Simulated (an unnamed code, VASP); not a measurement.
LaCuS2 at 2 levels of theory: results, times and hardware

The system is a crystal of composition LaCuS2. A relaxation of cell and atoms at the r²SCAN+rVV10 level (8 atoms, 6×6×2 k mesh) took 2.9 h in VASP, with 1 MPI rank on an Intel Xeon.

Starting cell: 8 atoms, space group P4/nmm, edges of 4.077, 4.077 and 10.074 Å, angles of 90°, 20.93 Å³ per atom. Relaxation of cell and atoms, computed with VASP 6.6.1. Settings: plane waves to 660 eV with PAW (Cu, La, S); a 6×6×2 k mesh; no spin polarisation. r²SCAN+rVV10 took 2.9 h with 1 MPI rank on an Intel Xeon. Result: relaxed volume 21.71 Å³/atom, no gap.

The time of r²SCAN+rVV10 includes a first relaxation with PBE, which took 47 min.

Starting cell: 8 atoms, space group P4/nmm, edges of 4.007, 4.007 and 11.333 Å, angles of 90°, 22.74 Å³ per atom. Relaxation of cell and atoms, computed with the unnamed code. Settings: plane waves to 420 eV with PAW; a 6×6×2 k mesh; no spin polarisation; PBEsol. Result: relaxed volume 20.93 Å³/atom, no gap.

Each step of the r²SCAN+rVV10 run was launched with:
    mpirun -np 1 vasp_std > vasp.out

Each time is the wall time of a single run on a host shared with other jobs, which makes it rough. The results hold for the settings shown, and need not be converged.
